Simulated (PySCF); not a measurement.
# What ωB97X-D and PBE0 cost for C7H15B

C7H15B (SMILES BC1CCCCCC1) has 23 atoms, and is taken here as neutral and with spin multiplicity 1. An NMR calculation at the PBE0/pcSseg-1 level (211 basis functions) took 73 s in PySCF, on 1 thread of an Intel Xeon at 2.7 GHz.

Neighbour distances: C–C 1.52 to 1.54 Å, B–C 1.55 Å, C–H 1.10 to 1.13 Å, B–H 1.21 Å. NMR calculations, run with PySCF 2.14.0 (with in-house routines). Settings: pcSseg-1 (211 functions); density fitting. Hardware for each run: 1 thread of an Intel Xeon at 2.7 GHz.

| Method | Mean C shielding (ppm) | Mean H shielding (ppm) | HOMO–LUMO gap (eV) | Wall time | Notes |
| --- | --- | --- | --- | --- | --- |
| PBE0 | 148.1 | 28.97 | 6.99 | 73 s | also field gradients and fields on a grid |
| ωB97X-D | 149.3 | 29.18 | 10.81 | 63 s |  |

No ratio is drawn from the two times, since the runs differ in settings.

Times are wall-clock times, each measured once on a shared host, where other jobs can slow it. The results hold for the settings shown, and need not be converged.
